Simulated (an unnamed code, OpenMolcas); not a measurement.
# What PBE cost for S4

S4 has 4 atoms, and is taken here with a charge of +2 and with spin multiplicity 3, which need not be its ground state.

Neighbour distances: S–S 2.05 Å. Single points, computed with the unnamed code. Settings: def2-TZVP (148 functions); unrestricted; no search from other starts. Each run used 4 threads of an Arm Neoverse V2.

| Method | Energy (hartree) | Wall time | Notes |
| --- | --- | --- | --- |
| PBE-D4 | −1591.26735 | 3.2 s | started from an earlier run |
| r²SCAN-D4 | −1591.81258 | 11 s | started from an earlier run |
| PBE0-D4 | −1591.37191 | 7.0 s |  |

No ratio to PBE-D4 is drawn for r²SCAN-D4 or PBE0-D4, because of different settings or a start from an earlier run.

Neighbour distances: S–S 2.05 Å. Single point, run with OpenMolcas 26.06. Settings: 6-311G (84 functions); restricted open-shell; CCSD(T) (20 frozen orbitals). Result: energy −1589.25865 hartree.

The CCSD(T)/6-311G run was launched with `pymolcas test.inp > test.log`.

Times are wall-clock times, each measured once on a shared host, where other jobs can slow it. The unnamed code was a development build of December 2026, and later builds may differ in speed. The results hold for the settings shown, and need not be converged.
